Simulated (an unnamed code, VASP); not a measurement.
# Timings for Cd2SeS: PBE, HSE06 and more

The system is a crystal of composition Cd2SeS. A run at the HSE06 level (4 atoms, 4×4×4 k mesh) finished in 2.2 min in the unnamed code, on 4 threads of an Arm Neoverse V1.

Cell: 4 atoms, space group P4/mmm, edges of 3.944, 3.944 and 5.568 Å, angles of 90°, 21.65 Å³ per atom. Single points with bands on a path, run with the unnamed code. Settings: no spin polarisation.

| Method | Basis | k mesh | Gap (eV) | Pressure (GPa) | Wall time | Hardware | Notes |
| --- | --- | --- | --- | --- | --- | --- | --- |
| PBE | PAW, 420 eV | 6×6×6 | none | 1.7 | 4.5 s | 2 threads, Arm Neoverse V1 | also forces and stress |
| r²SCAN | PAW, 500 eV | 6×6×6 | 0.12 | 0.0 | 11 s | 2 threads, Arm Neoverse V1 | also forces and stress |
| HSE06 | PAW, 420 eV | 4×4×4 | 0.48 | – | 2.2 min | 4 threads, Arm Neoverse V1 | also Wannier functions |

No ratio to PBE is drawn for r²SCAN or HSE06, since the runs differ in hardware or settings.

Starting cell: 4 atoms, space group P4/mmm, edges of 3.974, 3.974 and 5.622 Å, angles of 90°, 22.20 Å³ per atom. Relaxation of cell and atoms, computed with VASP 6.6.1. Settings: plane waves to 550 eV with PAW (Cd, S, Se); a 6×6×4 k mesh; no spin polarisation; r²SCAN. Result: relaxed volume 21.77 Å³/atom, gap 0.10 eV.

r²SCAN includes a first relaxation with PBE.

The HSE06 run was launched with `dft run input.yaml --threads 4 --pin off --max-ram 3686MiB --backend cpu --events-out ev --progress --plain --runs-dir out`.

Each time is the wall time of a single run on a shared host, where other jobs can slow it. The unnamed code was a development build of December 2026, and later builds may differ in speed. Gaps are read on the k mesh, which can miss the band edges. The results hold for the settings shown, and need not be converged.
